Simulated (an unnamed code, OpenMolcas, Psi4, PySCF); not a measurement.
What PBE and CCSD(T) cost for C2H3ClO

C2H3ClO has 7 atoms, and is taken here with a charge of +1 and with spin multiplicity 2. A run at the CCSD(T)/cc-pVDZ level (75 basis functions) needed 40 s in the unnamed code, on 1 thread of an Arm Neoverse V2.

Neighbour distances: C–Cl 1.79 Å, C–O 1.18 Å, C–C 1.49 Å, C–H 1.09 Å. Single points, run with the unnamed code. Settings: cc-pVDZ (75 functions); unrestricted. Each run used 1 thread of an Arm Neoverse V2.

Method    Energy (hartree)  Correlation energy (hartree)  Wall time  Notes
PBE       −612.70642        –                             8.1 s
SVWN5     −610.31951        –                             5.1 s
r²SCAN    −612.95677        –                             17 s
HF        −611.50775        –                             8.4 s
HSE06     −612.72678        –                             13 s
PBE0      −612.74158        –                             11 s
ωB97M-V   −612.98025        –                             57 s
PBE-QIDH  −612.57004        –                             11 s       8 frozen orbitals
MP2       −612.04523        −0.53748                      8.7 s      8 frozen orbitals
RPA@PBE   −612.36218        −0.92632                      14 s       8 frozen orbitals
CCSD(T)   −612.11470        −0.60694                      40 s       8 frozen orbitals

No ratio to PBE is drawn for the higher levels, because of different settings or searches for a lower state. MP2 gives 89 % of the correlation energy of CCSD(T).

The geometry is the same as above. Single points, run with Psi4 1.11. Settings: cc-pVDZ (75 functions); unrestricted. Hardware for each run: 1 thread of an Intel Xeon at 2.5 GHz (Skylake/Cascade Lake).

Method   Energy (hartree)  Correlation energy (hartree)  Notes
PBE      −612.70642        –                             also forces
M06-L    −613.04838        –                             also forces
HF       −611.46558        –                             also forces
PBE0     −612.74158        –
MP2      −612.03321        −0.56763                      8 frozen orbitals
MP3      −612.05478        −0.58920                      8 frozen orbitals
CCSD(T)  −612.08553        −0.61995                      8 frozen orbitals

MP2 gives 92 % of the correlation energy of CCSD(T). The T1 diagnostic reaches 0.095, so coupled cluster is less dependable here than usual.

The geometry is the same as above. Single points, run with PySCF 2.14.0. Settings: cc-pVDZ (75 functions); unrestricted.

Method   Energy (hartree)  Correlation energy (hartree)  Hardware                   Notes
PBE      −612.70642        –                             1 thread, Arm Neoverse V1
r²SCAN   −612.95676        –                             1 thread, Arm Neoverse V1
B3LYP    −613.07890        –                             1 thread, Arm Neoverse V1
B2PLYP   −612.76755        –                             1 thread, Arm Neoverse V2  8 frozen orbitals
CCSD(T)  −612.11470        −0.60694                      1 thread, Arm Neoverse V1  8 frozen orbitals

The geometry is the same as above. Single points, computed with OpenMolcas 26.06. Settings: cc-pVDZ (75 functions). Each one ran with 1 thread of an Arm Neoverse V2.

Method   Energy (hartree)  Notes
PBE      −612.70642        unrestricted
r²SCAN   −612.95676        unrestricted
HF       −611.50775        unrestricted
B3LYP    −613.07890        unrestricted
CCSD(T)  −612.11471        8 frozen orbitals; restricted open-shell

The CCSD(T) (unnamed code) run was launched with:
    dft run molecule.yaml --threads 1 --pin off --max-ram 3480MiB --events-out events.jsonl --progress --plain --runs-dir runs

Each time is the wall time of a single run on a host shared with other jobs, which makes it rough. The times of the unnamed code are those of a development build of December 2026. Unless noted, its times include a search for a lower state from other starts. The results hold for the settings shown, and need not be converged.
